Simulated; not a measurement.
# What PBEsol and HSE06 cost for Cs7CoSn8I24

The system is a supercell of composition Cs7CoSn8I24 with a charge of +1 per cell. A run at the HSE06 level (40 atoms, 1×1×1 shifted k mesh) needed 87 s, on one NVIDIA GB200 GPU and 8 threads of an Arm Neoverse V2. Every run below took under five minutes.

Cell: 40 atoms, edges of 12.314 Å, angles of 90°, 46.69 Å³ per atom. Single point with forces, populations and analysis of states, computed with an electronic-structure code. Settings: plane waves to 420 eV with PAW; a 1×1×1 shifted k mesh; spin-polarised; symmetry off; total moment held. HSE06 took 87 s on one NVIDIA GB200 GPU and 8 threads of an Arm Neoverse V2. Result: largest force 0.827 eV/Å.

At one k point in this cell, the results of HSE06 may be off. The forces show that the atoms are well away from equilibrium.

Starting cell: 40 atoms, edges of 12.314 Å, angles of 90°, 46.69 Å³ per atom. Its atoms' positions may differ from those above. Relaxation of the atoms, run with an electronic-structure code. Further output: populations. Settings: plane waves to 420 eV with PAW; a 1×1×1 shifted k mesh; spin-polarised; symmetry off. PBEsol took 73 s on one NVIDIA GB200 GPU and 8 threads of an Arm Neoverse V2. Result: gap 0.34 eV, net moment 3.00 μB.

The HSE06 run was launched with `dft run in.yaml --threads 8 --pin off --max-ram 118750MiB --runs-dir r --events-out ev --progress --plain --backend cuda --devices 0, --max-vram 170GiB`.

Times are wall-clock times, each measured once on a shared host, where other jobs can slow it. Other jobs may have used the GPU too. The program was a development build of December 2026, and later builds may differ in speed. With spin, its times can include a search for a lower state. Gaps lie between the cell's highest filled and lowest empty level on the k mesh. Results belong to these settings; their convergence is not shown here.
